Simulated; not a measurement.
# YCu6O8Cl at 3 levels of theory: results, times and hardware

The system is a crystal of composition YCu6O8Cl. A run at the r²SCAN level (16 atoms, 6×6×6 k mesh) took 65 s, on 1 thread of an Arm Neoverse V1. Every run below took under five minutes.

Cell: 16 atoms, space group Fm-3m, edges of 6.571 Å, angles of 60°, 12.54 Å³ per atom. Single points with forces, stress, populations and field gradients, run with an electronic-structure code. Settings: a 6×6×6 k mesh; no spin polarisation. Hardware for each run: 1 thread of an Arm Neoverse V1.

| Method | Basis | Gap (eV) | Pressure (GPa) | Largest force (eV/Å) | Wall time | Notes |
| --- | --- | --- | --- | --- | --- | --- |
| PBE | PAW, 420 eV | none | −0.4 | 0.054 | 38 s | also fields on a grid |
| PBEsol | PAW, 420 eV | none | −6.7 | 0.024 | 34 s |  |
| r²SCAN | PAW, 500 eV | none | −5.6 | 0.080 | 65 s |  |

No ratio to PBE is drawn for r²SCAN, since the runs differ in settings.

The r²SCAN run was launched with `dft run input.yaml --threads 1 --pin off --max-ram 2560MiB --backend cpu --events-out ev --progress --plain --runs-dir out`.

Each time is the wall time of a single run on a host shared with other jobs, which makes it rough. The times of the program are those of a development build of December 2026. The results hold for the settings shown, and need not be converged.
